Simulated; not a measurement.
# GaSiH3O4F2 at 2 levels of theory: results, times and hardware

GaSiH3O4F2 has 11 atoms, and is taken here as neutral and with spin multiplicity 1. A run at the r²SCAN-D4/def2-SVP level (149 basis functions) took 4.2 s, on 2 threads of an Arm Neoverse V2. Every run below took under ten seconds.

Neighbour distances include: Ga–Si 2.73 Å, Ga–F 1.74 Å, Ga–O 1.73 to 1.77 Å, Si–F 1.66 Å. Single points, run with an electronic-structure code. Each one ran with 2 threads of an Arm Neoverse V2.
- r²SCAN-D4 (def2-SVP, 149 functions; no search from other starts): 4.2 s; energy −2716.06250 hartree, HOMO–LUMO gap 6.50 eV
- HF (STO-3G, 60 functions): 0.50 s; energy −2679.82633 hartree

No ratio is drawn from the two times, since the runs differ in settings.

The r²SCAN-D4/def2-SVP run was launched with `dft run input.yaml --threads 2 --pin off --max-ram 6090MiB --events-out events.jsonl --progress --plain --runs-dir runs`.

Times are wall-clock times, each measured once on a host shared with other jobs, which makes it rough. The program was a development build of December 2026, and later builds may differ in speed. Unless noted, its times include a search for a lower state from other starts. Results belong to these settings; their convergence is not shown here.
